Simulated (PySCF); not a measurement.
How long does B3LYP take for C4H5NOS?

C4H5NOS (SMILES Cc1ncsc1O) has 12 atoms, and is taken here as neutral and with spin multiplicity 1. A run at the B3LYP/def2-SVP level (127 basis functions) needed 6.1 s in PySCF, on 1 thread of an Arm Neoverse V1. Every run below took under a minute.

Neighbour distances include: C–S 1.74 Å, C–O 1.35 Å, C–N 1.27 to 1.36 Å, C–C 1.37 to 1.49 Å. NMR calculation, run with PySCF 2.14.0 (with in-house routines). Settings: pcSseg-1 (151 functions); density fitting; continuum solvent, acetone. WP04 took 15 s on 1 thread of an Arm Neoverse V1. Result: mean C shielding 59.4 ppm, mean H shielding 27.80 ppm, HOMO–LUMO gap 4.91 eV.

The geometry is the same as above. Single point, computed with PySCF 2.14.0 (with in-house routines). Settings: def2-SVP (127 functions); density fitting; continuum solvent, acetone. B3LYP took 6.1 s on 1 thread of an Arm Neoverse V1. Result: energy −683.27018 hartree, HOMO–LUMO gap 5.57 eV, dipole 3.31 D.

Times are wall-clock times, each measured once on a shared host, where other jobs can slow it. The results hold for the settings shown, and need not be converged.
